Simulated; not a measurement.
# Timings for Zn15Si17P32: r²SCAN and HSE06

The system is a supercell of composition Zn15Si17P32 with a charge of +2 per cell. A run at the HSE06 level (64 atoms, 1×1×1 shifted k mesh) finished in 17 s, on one NVIDIA GB200 GPU and 8 threads of an Arm Neoverse V2. Every run below took under a minute.

Cell: 64 atoms, edges of 10.705, 10.705 and 10.445 Å, angles of 90°, 18.70 Å³ per atom. Single points with forces, populations and analysis of states, run with an electronic-structure code. Settings: a 1×1×1 shifted k mesh; no spin polarisation; symmetry off. Each one ran with one NVIDIA GB200 GPU and 8 threads of an Arm Neoverse V2.

| Method | Basis | Gap (eV) | Largest force (eV/Å) | Wall time |
| --- | --- | --- | --- | --- |
| r²SCAN | PAW, 500 eV | 1.85 | 0.169 | 3.6 s |
| HSE06 | PAW, 420 eV | 2.35 | 0.377 | 17 s |

No ratio is drawn from the two times, since the runs differ in settings.

The HSE06 run was launched with `dft run in.yaml --threads 8 --pin off --max-ram 118750MiB --runs-dir r --events-out ev --progress --plain --backend cuda --devices 0, --max-vram 170GiB`.

Each time is the wall time of a single run on a host shared with other jobs, which makes it rough. Other jobs may have used the GPU too. The times of the program are those of a development build of December 2026. Gaps lie between the cell's highest filled and lowest empty level on the k mesh. The results hold for the settings shown, and need not be converged.
